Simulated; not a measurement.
# The cost of calculations on K8MgNb6O24

The system is a supercell of composition K8MgNb6O24. A run at the HSE06 level (39 atoms, 1×1×1 shifted k mesh) finished in 28 s, on one NVIDIA GB200 GPU and 8 threads of an Arm Neoverse V2. Every run below took under a minute.

Cell: 39 atoms, edges of 7.973 Å, angles of 90°, 13.00 Å³ per atom. Single point with forces, populations and analysis of states, computed with an electronic-structure code. Settings: plane waves to 420 eV with PAW; a 1×1×1 shifted k mesh; spin-polarised; symmetry off; total moment held. HSE06 took 28 s on one NVIDIA GB200 GPU and 8 threads of an Arm Neoverse V2. Result: gap 0.97 eV, largest force 2.051 eV/Å, net moment 4.00 μB.

At one k point in this cell, the results of HSE06 may be off. The forces show that the atoms are well away from equilibrium.

Starting cell: 39 atoms, edges of 7.973 Å, angles of 90°, 13.00 Å³ per atom. Its atoms' positions may differ from those above. Relaxation of the atoms, computed with an electronic-structure code. Further output: populations and fields on a grid. Settings: plane waves to 420 eV with PAW; a 1×1×1 shifted k mesh; no spin polarisation; symmetry off. PBEsol took 21 s on 8 threads of an AMD EPYC 9R45 (Zen 5). Result: no gap.

The HSE06 run was launched with `dft run in.yaml --threads 8 --pin off --max-ram 118750MiB --runs-dir r --events-out ev --progress --plain --backend cuda --devices 0, --max-vram 170GiB`.

Times are wall-clock times, each measured once on a shared host, where other jobs can slow it. Other jobs may have used the GPU too. The program was a development build of December 2026, and later builds may differ in speed. With spin, its times can include a search for a lower state. Gaps lie between the cell's highest filled and lowest empty level on the k mesh. The 1×1×1 mesh is coarse, and a denser one would cost more. Some runs may not have reached the lowest state. The results hold for the settings shown, and need not be converged.
